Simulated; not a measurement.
# What RPBE and ωB97X cost for C3H7Ga

C3H7Ga has 11 atoms, and is taken here with a charge of +1 and with spin multiplicity 2. A run at the ωB97X/def2-TZVPD level (228 basis functions) finished in 12 s, on 4 threads of an Arm Neoverse V2. Every run below took under a minute.

Neighbour distances: C–C 1.69 to 1.83 Å. No bond of normal length joins its 9 pieces, which come within 1.35 Å. The geometry need not be a minimum. Single points with forces, run with an electronic-structure code. Hardware for each run: 4 threads of an Arm Neoverse V2.
- RPBE-D3(BJ)-ATM (def2-mTZVP, 114 functions; restricted open-shell): 7.5 s; energy −2042.74807 hartree
- ωB97X (def2-TZVPD, 228 functions; unrestricted; no search from other starts): 12 s; energy −2042.73815 hartree

No ratio is drawn from the two times, since the runs differ in settings.

The ωB97X/def2-TZVPD run was launched with `dft run in.yaml --threads 4 --pin off --events-out ev --progress --plain --max-ram 10444MiB`.

Each time is the wall time of a single run on a shared host, where other jobs can slow it. The program was a development build of December 2026, and later builds may differ in speed. Unless noted, its times include a search for a lower state from other starts. Results belong to these settings; their convergence is not shown here.
